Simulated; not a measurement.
# CoGa63O95 at 3 levels of theory: results, times and hardware

The system is a supercell of composition CoGa63O95. A run at the HSE06 level (159 atoms, 1×1×1 k mesh) took 49 s, on one NVIDIA H100 GPU and 4 threads of an AMD EPYC 7R13 (Zen 3), building on an earlier run. Every run below took under a minute.

Cell: 159 atoms, edges of 12.456, 12.333 and 11.754 Å, angles of 90°, 103.7° and 90°, 11.03 Å³ per atom. Single points with forces, run with an electronic-structure code. Settings: a 1×1×1 k mesh; no spin polarisation. Each one ran with one NVIDIA H100 GPU and 4 threads of an AMD EPYC 7R13 (Zen 3).

| Method | Basis | Gap (eV) | Largest force (eV/Å) | Wall time | Notes |
| --- | --- | --- | --- | --- | --- |
| PBE | PAW (an earlier set), 420 eV | 0.96 | 0.020 | 12 s | started from an earlier run |
| r²SCAN | PAW (an earlier set), 500 eV | 1.65 | 0.319 | 10 s |  |
| HSE06 | PAW (an earlier set), 420 eV | 2.55 | 0.615 | 49 s | started from an earlier run; also populations and analysis of states |

No ratio to PBE is drawn for r²SCAN or HSE06, since the runs differ in settings. The gap is 1.59 eV wider with HSE06 than with PBE.

Each time is the wall time of a single run on a host shared with other jobs, which makes it rough. Other jobs may have used the GPU too. The times of the program are those of a development build of December 2026. Gaps lie between the cell's highest filled and lowest empty level on the k mesh. Results belong to these settings; their convergence is not shown here.
